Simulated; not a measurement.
# How long does CCSD(T) take for Na5H4?

Na5H4 has 9 atoms, and is taken here with a charge of +1 and with spin multiplicity 1. A run at the CCSD(T)/def2-SVP level (95 basis functions) took 3.2 s, on 4 threads of an Intel Xeon 6975P-C (Granite Rapids), building on an earlier run. Every run below took under ten seconds.

Neighbour distances: Na–Na 3.06 Å, Na–H 2.11 to 2.30 Å. Single points, run with an electronic-structure code. Settings: no search from other starts; started from an earlier run. Hardware for each run: 4 threads of an Intel Xeon 6975P-C (Granite Rapids).

| Method | Basis | Energy (hartree) | Correlation energy (hartree) | HOMO–LUMO gap (eV) | Wall time | Notes |
| --- | --- | --- | --- | --- | --- | --- |
| LDA | def2-TZVP (184 functions) | −809.44098 | – | 3.69 | 0.65 s |  |
| BLYP-D4 | def2-TZVP (184 functions) | −813.73940 | – | 3.56 | 1.2 s |  |
| B97M-V | def2-TZVP (184 functions) | −813.57873 | – | 4.28 | 4.2 s |  |
| r²SCAN-D4 | def2-TZVP (184 functions) | −813.58587 | – | 4.50 | 1.9 s |  |
| HF | def2-TZVP (184 functions) | −811.48264 | – | 9.39 | 0.75 s |  |
| B3LYP-D4 | def2-TZVP (184 functions) | −813.82913 | – | 4.93 | 1.6 s |  |
| LC-ωPBE | def2-TZVP (184 functions) | −813.41728 | – | 9.22 | 1.4 s |  |
| PBE0-D4 | def2-TZVP (184 functions) | −813.22405 | – | 5.36 | 1.4 s |  |
| B2PLYP | def2-TZVP (184 functions) | −813.37870 | – | – | 2.2 s | 5 frozen orbitals |
| MP2 | def2-TZVP (184 functions) | −812.39616 | −0.91345 | – | 1.1 s | 5 frozen orbitals |
| RPA@PBE | def2-TZVP (184 functions) | −812.89727 | −1.44437 | – | 2.3 s | 5 frozen orbitals |
| CCSD(T) | def2-SVP (95 functions) | −811.31265 | −0.12410 | – | 3.2 s | 5 frozen orbitals |

No ratio to LDA/def2-TZVP is drawn for the higher levels, because of different settings or a start from an earlier run.

The CCSD(T)/def2-SVP run was launched with `dft run in.yaml --threads 4 --pin off --events-out ev --progress --plain --max-ram 3916MiB`.

Times are wall-clock times, each measured once on a shared host, where other jobs can slow it. The times of the program are those of a development build of December 2026. The results hold for the settings shown, and need not be converged.
